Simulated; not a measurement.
# The cost of calculations on CH4BrGaSi

CH4BrGaSi has 8 atoms, and is taken here as neutral and with spin multiplicity 1. A run at the r²SCAN-D4/def2-SVP level (116 basis functions) finished in 2.7 s, on 2 threads of an AMD EPYC 7R43 (Zen 3). Every run below took under ten seconds.

Neighbour distances include: Ga–Br 2.31 Å, Ga–Si 2.74 Å, Ga–C 2.25 Å, Si–C 1.81 Å. Single points, computed with an electronic-structure code. Each run used 2 threads of an AMD EPYC 7R43 (Zen 3).
- r²SCAN-D4 (def2-SVP, 116 functions; no search from other starts): 2.7 s; energy −4828.24039 hartree, HOMO–LUMO gap 2.40 eV
- HF (STO-3G, 54 functions): 0.51 s; energy −4770.86518 hartree

No cost ratio is given, since the runs differ in settings.

The r²SCAN-D4/def2-SVP run was launched with `dft run input.yaml --threads 2 --pin off --max-ram 4350MiB --events-out events.jsonl --progress --plain --runs-dir runs`.

Times are wall-clock times, each measured once on a host shared with other jobs, which makes it rough. The times of the program are those of a development build of December 2026. Unless noted, its times include a search for a lower state from other starts. The results hold for the settings shown, and need not be converged.
